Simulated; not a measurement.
# BSiNH4: results and run times by method

BSiNH4 has 7 atoms, and is taken here as neutral and with spin multiplicity 1. A run at the CCSD(T)/def2-TZVPP level (160 basis functions) needed 8.5 s, on 2 threads of an Intel Xeon 6975P-C (Granite Rapids). Every run below took under ten seconds.

Neighbour distances: B–Si 1.78 Å, B–N 1.54 Å, Si–H 1.50 Å, N–H 1.02 Å. Single points, computed with an electronic-structure code. Settings: def2-TZVPP (160 functions). Each one ran with 2 threads of an Intel Xeon 6975P-C (Granite Rapids).

| Method | Energy (hartree) | Correlation energy (hartree) | HOMO–LUMO gap (eV) | Wall time | Notes |
| --- | --- | --- | --- | --- | --- |
| PBE-D4 | −371.15284 | – | – | 0.90 s |  |
| r²SCAN-D4 | −371.32741 | – | – | 1.4 s |  |
| B3LYP-D4 | −371.43749 | – | – | 1.2 s |  |
| PBE0-D4 | −371.18147 | – | 3.20 | 1.2 s |  |
| ωB97M-V | −371.33527 | – | – | 3.0 s |  |
| CCSD(T) | −370.78158 | −0.50370 | – | 8.5 s | 7 frozen orbitals |

With matching settings and hardware, ωB97M-V took about 2.1 times as long as r²SCAN-D4, and CCSD(T) about 5.9 times.

The CCSD(T) run was launched with `dft run in.yaml --threads 2 --pin off --events-out ev --progress --plain --max-ram 4352MiB`.

Times are wall-clock times, each measured once on a shared host, where other jobs can slow it. The program was a development build of December 2026, and later builds may differ in speed. Unless noted, its times include a search for a lower state from other starts. The results hold for the settings shown, and need not be converged.
